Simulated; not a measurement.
# Timings for C11H13MoN: PBE, MP2 and more

C11H13MoN has 26 atoms, and is taken here as neutral and with spin multiplicity 1. A run at the MP2/def2-SVP level (264 basis functions) finished in 9.5 s, on 6 threads of an Arm Neoverse V2, building on an earlier run.

Neighbour distances include: Mo–N 1.74 Å, Mo–C 2.28 to 2.58 Å, C–N 1.41 Å, C–C 1.40 to 1.45 Å. Single points, run with an electronic-structure code. Settings: no search from other starts; core potential; started from an earlier run. Each run used 6 threads of an Arm Neoverse V2.
- PBE-D4 (def2-TZVP, 490 functions): 11 s; energy −549.59712 hartree, HOMO–LUMO gap 2.27 eV
- revPBE-D4 (def2-TZVP, 490 functions): 11 s; energy −550.17337 hartree, HOMO–LUMO gap 2.28 eV
- r²SCAN-D4 (def2-TZVP, 490 functions; also forces): 22 s; energy −549.92224 hartree, HOMO–LUMO gap 2.65 eV, dipole 0.46 D
- PBE0-D4 (def2-TZVP, 490 functions): 22 s; energy −549.58698 hartree, HOMO–LUMO gap 4.39 eV
- r²SCAN0-D4 (def2-TZVP, 490 functions): 31 s; energy −549.80394 hartree, HOMO–LUMO gap 4.67 eV
- MP2 (def2-SVP, 264 functions; 12 frozen orbitals): 9.5 s; energy −547.77277 hartree, correlation energy −2.11941 hartree

No ratio to PBE-D4/def2-TZVP is drawn for the higher levels, because of different settings or a start from an earlier run.

The MP2/def2-SVP run was launched with `dft run in.yaml --threads 6 --pin off --events-out ev --progress --plain --max-ram 7833MiB`.

Each time is the wall time of a single run on a shared host, where other jobs can slow it. The times of the program are those of a development build of December 2026. Results belong to these settings; their convergence is not shown here.
